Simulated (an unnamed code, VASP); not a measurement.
# Te2I: results and run times by method

The system is a periodic cell of composition Te2I. A relaxation of cell and atoms at the r²SCAN level (24 atoms, 2×6×2 k mesh) finished in 11 min in the unnamed code, on 6 threads of an Intel Xeon Platinum 8375C (Ice Lake).

Starting cell: 24 atoms, space group Pnma, edges of 15.295, 4.123 and 13.694 Å, angles of 90°, 35.98 Å³ per atom. Relaxation of cell and atoms, run with the unnamed code. Settings: plane waves to 500 eV with PAW (an earlier set); a 2×6×2 k mesh; no spin polarisation. r²SCAN took 11 min on 6 threads of an Intel Xeon Platinum 8375C (Ice Lake). Result: relaxed volume 39.55 Å³/atom, gap 0.71 eV.

Another cell: 24 atoms, space group Pnma, edges of 14.949, 4.072 and 13.437 Å, angles of 90°, 34.08 Å³ per atom. Single point with forces and stress, computed with VASP 6.6.1. Settings: plane waves to 520 eV with PAW (I, Te); a 2×7×2 k mesh; no spin polarisation; LDA. Result: gap 0.07 eV, pressure 0.1 GPa, largest force 0.049 eV/Å.

The r²SCAN run was launched with `dft run input.yaml --threads 6 --pin off --max-ram 14336MiB --backend cpu --events-out ev --progress --plain --runs-dir out`.

Times are wall-clock times, each measured once on a shared host, where other jobs can slow it. The unnamed code was a development build of December 2026, and later builds may differ in speed. Gaps are read on the k mesh, which can miss the band edges. The results hold for the settings shown, and need not be converged.
